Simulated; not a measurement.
# Zn3SO2: results and run times by method

The system is a crystal of composition Zn3SO2. A run at the HSE06 level (6 atoms, 6×6×6 k mesh) needed 8.0 min, on 4 threads of an Arm Neoverse N1.

Cell: 6 atoms, space group I-4m2, edges of 7.325 Å, angles of 152.4°, 152.4° and 39.4°, 13.99 Å³ per atom. Single points with forces, stress and bands on a path, run with an electronic-structure code. Settings: no spin polarisation. Hardware for each run: 4 threads of an Arm Neoverse N1.

| Method | Basis | k mesh | Gap (eV) | Pressure (GPa) | Largest force (eV/Å) | Wall time | Notes |
| --- | --- | --- | --- | --- | --- | --- | --- |
| PBE | PAW, 420 eV | 10×10×10 | 0.56 | 4.4 | 0.105 | 26 s | also fields on a grid |
| r²SCAN | PAW, 500 eV | 10×10×10 | 0.98 | 0.0 | 0.002 | 42 s |  |
| HSE06 | PAW, 420 eV | 6×6×6 | 1.75 | 1.7 | 0.032 | 8.0 min |  |
| PBE0 | PAW, 420 eV | 6×6×6 | 2.42 | 1.4 | 0.023 | 9.0 min | also fields on a grid |

No ratio to PBE is drawn for r²SCAN, HSE06 or PBE0, since the runs differ in settings.

Starting cell: 6 atoms, space group I-4m2, edges of 7.517 Å, angles of 153°, 153° and 38.6°, 14.58 Å³ per atom. Relaxation of cell and atoms, run with an electronic-structure code. Further output: fields on a grid. Settings: plane waves to 500 eV with PAW; a 10×10×10 k mesh; no spin polarisation. r²SCAN took 5.6 min on 4 threads of an Arm Neoverse N1. Result: relaxed volume 13.99 Å³/atom, gap 0.98 eV.

The HSE06 run was launched with `dft run input.yaml --threads 4 --pin off --max-ram 5529MiB --backend cpu --events-out ev --progress --plain --runs-dir out`.

Times are wall-clock times, each measured once on a host shared with other jobs, which makes it rough. The program was a development build of December 2026, and later builds may differ in speed. Gaps are read on the k mesh, which can miss the band edges. The results hold for the settings shown, and need not be converged.
